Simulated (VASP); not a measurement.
# What PBEsol and r²SCAN cost for NaZn4Bi3

The system is a crystal of composition NaZn4Bi3. A run at the r²SCAN level (8 atoms, 5×5×5 k mesh) needed 20 min in VASP, with 1 MPI rank on an Intel Xeon Platinum 8481C (Sapphire Rapids).

Cell: 8 atoms, space group R-3m, edges of 4.530, 4.530 and 12.185 Å, angles of 100.7°, 100.7° and 60°, 26.44 Å³ per atom. Single points with forces and stress, computed with VASP 6.6.1. Settings: plane waves to 520 eV with PAW (Bi_d, Na_pv, Zn); a 5×5×5 k mesh; no spin polarisation.
- PBEsol: 4.0 min with 1 MPI rank on an AMD EPYC (Zen 5); no gap, pressure 0.8 GPa, largest force 0.532 eV/Å
- r²SCAN (also fields on a grid): 20 min with 1 MPI rank on an Intel Xeon Platinum 8481C (Sapphire Rapids); no gap, pressure 1.3 GPa, largest force 0.574 eV/Å

No cost ratio is given, since the runs differ in hardware and settings. The forces show that the atoms are well away from equilibrium. The time of r²SCAN includes a first step with PBE, which took 4.8 min.

Each step of the r²SCAN run was launched with `mpirun -np 1 vasp_std > vasp.out`.

Each time is the wall time of a single run on a host shared with other jobs, which makes it rough. Results belong to these settings; their convergence is not shown here.
